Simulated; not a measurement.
What HF and r²SCAN cost for C2H2KLi

C2H2KLi has 6 atoms, and is taken here as neutral and with spin multiplicity 1. A run at the r²SCAN-D4/def2-SVP level (71 basis functions) needed 2.6 s, on 1 thread of an Arm Neoverse V1. Every run below took under ten seconds.

Neighbour distances: K–Li 2.88 Å, C–C 1.19 Å, Li–C 2.25 to 2.26 Å, C–H 1.05 Å. Single points, computed with an electronic-structure code. Each one ran with 1 thread of an Arm Neoverse V1.

Method     Basis                    Energy (hartree)  Wall time  Notes
r²SCAN-D4  def2-SVP (71 functions)  −684.49696        2.6 s      no search from other starts
HF         STO-3G (30 functions)    −676.28126        0.16 s

No ratio is drawn from the two times, since the runs differ in settings.

The r²SCAN-D4/def2-SVP run was launched with:
    dft run input.yaml --threads 1 --pin off --max-ram 2610MiB --events-out events.jsonl --progress --plain --runs-dir runs

Each time is the wall time of a single run on a host shared with other jobs, which makes it rough. The times of the program are those of a development build of December 2026. Unless noted, its times include a search for a lower state from other starts. Results belong to these settings; their convergence is not shown here.
